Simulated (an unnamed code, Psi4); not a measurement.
Timings for CH3OSi: PBE, CCSD(T) and more

CH3OSi (SMILES O=C[SiH2]) has 6 atoms, and is taken here as neutral and with spin multiplicity 2. A run at the CCSD(T)/aug-pcseg-0 level (52 basis functions) needed 8.1 s in Psi4, on 1 thread of an Intel Xeon Platinum 8581C (Emerald Rapids).

Neighbour distances: Si–C 1.85 Å, C–O 1.23 Å, Si–H 1.45 Å, C–H 1.11 Å. Single points, computed with Psi4 1.11. Settings: unrestricted.

Method   Basis                        Energy (hartree)  Correlation energy (hartree)  Dipole (D)  Wall time  Hardware                                              Notes
BLYP     aug-cc-pVDZ (100 functions)  −404.53048        –                             2.79        31 s       1 thread, Intel Xeon 6975P-C (Granite Rapids)         also forces
PBE      aug-cc-pVDZ (100 functions)  −404.28059        –                             2.72        32 s       1 thread, Intel Xeon 6975P-C (Granite Rapids)         also forces
r²SCAN   aug-cc-pVDZ (100 functions)  −404.47160        –                             2.78        62 s       1 thread, Intel Xeon 6975P-C (Granite Rapids)         also forces
HF       3-21G (37 functions)         −401.16151        –                             2.41        1.3 s      1 thread, Intel Xeon 6975P-C (Granite Rapids)
B3LYP    6-31G* (55 functions)        −404.54240        –                             2.67        10 s       1 thread, Intel Xeon 6975P-C (Granite Rapids)         Cartesian functions
HSE06    aug-cc-pVDZ (100 functions)  −404.33199        –                             2.88        61 s       1 thread, Intel Xeon 6975P-C (Granite Rapids)         also forces
PBE0     def2-SVP (61 functions)      −404.11051        –                             2.68        16 s       1 thread, Intel Xeon Platinum 8375C (Ice Lake)
MP2      pcseg-1 (61 functions)       −403.65723        −0.37785                      –           6.0 s      1 thread, AMD EPYC 7R43 (Zen 3)                       7 frozen orbitals
CCSD(T)  aug-pcseg-0 (52 functions)   −402.90650        −0.29875                      –           8.1 s      1 thread, Intel Xeon Platinum 8581C (Emerald Rapids)  7 frozen orbitals

With matching settings and hardware, HSE06/aug-cc-pVDZ took about 2.0 times as long as BLYP/aug-cc-pVDZ. No ratio to BLYP/aug-cc-pVDZ is drawn for the other higher levels, since the runs differ in hardware or settings. ⟨S²⟩ of the unrestricted determinant reaches 0.97, against 0.75 for a pure spin state. The T1 diagnostic reaches 0.055, so coupled cluster is less dependable here than usual.

The starting geometry is the same as above. Geometry optimisations, computed with the unnamed code. Settings: unrestricted.

Method   Basis                      Energy (hartree)  Dipole (D)  Hardware
PBE      cc-pVDZ (61 functions)     −404.27105        1.81        1 thread, Arm Neoverse V2
PBE0-D4  def2-TZVP (117 functions)  −404.35201        2.33        2 threads, Arm Neoverse V1

The CCSD(T)/aug-pcseg-0 run was launched with:
    python run.py

Times are wall-clock times, each measured once on a host shared with other jobs, which makes it rough. Results belong to these settings; their convergence is not shown here.
